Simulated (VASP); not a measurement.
# CaAlSiHO5 at 2 levels of theory: results, times and hardware

The system is a periodic cell of composition CaAlSiHO5. A run at the r²SCAN level (36 atoms, 4×3×3 k mesh) needed 5.9 min in VASP, on one NVIDIA H100 GPU and 4 MPI ranks on an AMD EPYC 7R13 (Zen 3). Every run below took under ten minutes.

Cell: 36 atoms, space group P2_12_12_1, edges of 5.683, 7.055 and 8.542 Å, angles of 90°, 9.51 Å³ per atom. Single points with forces, stress and field gradients, computed with VASP 6.6.1. Settings: a 4×3×3 k mesh; no spin polarisation.
- PBE (plane waves to 520 eV with PAW (Al, Ca_sv, H, O, Si)): 91 s on one NVIDIA H100 GPU and 1 MPI rank on an AMD EPYC 7R13 (Zen 3); gap 5.52 eV, pressure 4.2 GPa, largest force 0.088 eV/Å
- r²SCAN (plane waves to 580 eV with PAW (Al, Ca_sv, H, O, Si)): 5.9 min on one NVIDIA H100 GPU and 4 MPI ranks on an AMD EPYC 7R13 (Zen 3); gap 6.30 eV, pressure −1.6 GPa, largest force 0.345 eV/Å

No cost ratio is given, since the runs differ in hardware and settings. The time of r²SCAN includes a first step with PBE, which took 2.7 min. A busy host probably lengthened the run of r²SCAN.

Each step of the r²SCAN run was launched with `mpirun -np 4 vasp_std > vasp.out`.

Each time is the wall time of a single run on a shared host, where other jobs can slow it. Other jobs may have used the GPU too. Gaps are read on the k mesh, which can miss the band edges. Results belong to these settings; their convergence is not shown here.
